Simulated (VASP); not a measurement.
# AcS: results and run times by method

The system is a crystal of composition AcS. A run at the HSE06 level (2 atoms, 6×6×6 k mesh) finished in 26 min in VASP, with 1 MPI rank on an Intel Xeon.

Cell: 2 atoms, space group F-43m, edges of 4.785 Å, angles of 60°, 38.73 Å³ per atom. Single points, computed with VASP 6.6.1. Settings: no spin polarisation. Each run used 1 MPI rank on an Intel Xeon.

| Method | Basis | k mesh | Gap (eV) | Pressure (GPa) | Wall time |
| --- | --- | --- | --- | --- | --- |
| PBE | PAW (Ac, S), 500 eV | 10×10×10 | none | −0.1 | 34 s |
| r²SCAN | PAW (Ac, S), 800 eV | 10×10×10 | none | 0.1 | 6.0 min |
| HSE06 | PAW (Ac, S), 400 eV | 6×6×6 | none | −0.3 | 26 min |

No ratio to PBE is drawn for r²SCAN or HSE06, since the runs differ in settings. The times of r²SCAN and HSE06 include a first step with PBE, which took 1.8 min and 11 s.

Each step of the HSE06 run was launched with `mpirun -np 1 vasp_std > vasp.out`.

Each time is the wall time of a single run on a shared host, where other jobs can slow it. Results belong to these settings; their convergence is not shown here.
